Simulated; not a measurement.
# C2H7LiO2Si at 4 levels of theory: results, times and hardware

C2H7LiO2Si (SMILES [Li][O][Si](C)(C)O) has 13 atoms, and is taken here as neutral and with spin multiplicity 1. A run at the CCSD(T)/def2-SVP level (118 basis functions) took 47 s, on 2 threads of an AMD EPYC (Zen 3). Every run below took under a minute.

Neighbour distances include: Si–O 1.63 to 1.71 Å, Si–C 1.90 Å, Li–O 1.61 Å, O–H 0.97 Å. Single points, run with an electronic-structure code. Hardware for each run: 2 threads of an AMD EPYC (Zen 3).
- PBE0 (def2-SVPD, 178 functions; also forces): 18 s; energy −527.40251 hartree, HOMO–LUMO gap 5.52 eV, dipole 5.39 D
- MP2 (def2-TZVPP, 283 functions; 9 frozen orbitals): 28 s; energy −527.20771 hartree, correlation energy −1.00374 hartree
- CCSD(T) (def2-SVP, 118 functions; 9 frozen orbitals): 47 s; energy −526.64523 hartree, correlation energy −0.83596 hartree

No ratio to PBE0/def2-SVPD is drawn for MP2/def2-TZVPP or CCSD(T)/def2-SVP, since the runs differ in settings.

Another geometry was used too. Neighbour distances include: Si–O 1.59 to 1.66 Å, Si–C 1.91 Å, Li–O 1.59 Å, O–H 0.95 Å. Single point, run with an electronic-structure code. Settings: def2-SVP (118 functions); no search from other starts. r²SCAN-D4 took 8.1 s on 2 threads of an AMD EPYC (Zen 3). Result: energy −527.62136 hartree.

The CCSD(T)/def2-SVP run was launched with `dft run input.yaml --threads 2 --pin off --max-ram 4350MiB --events-out events.jsonl --progress --plain --runs-dir runs`.

Each time is the wall time of a single run on a shared host, where other jobs can slow it. The times of the program are those of a development build of December 2026. Unless noted, its times include a search for a lower state from other starts. The results hold for the settings shown, and need not be converged.
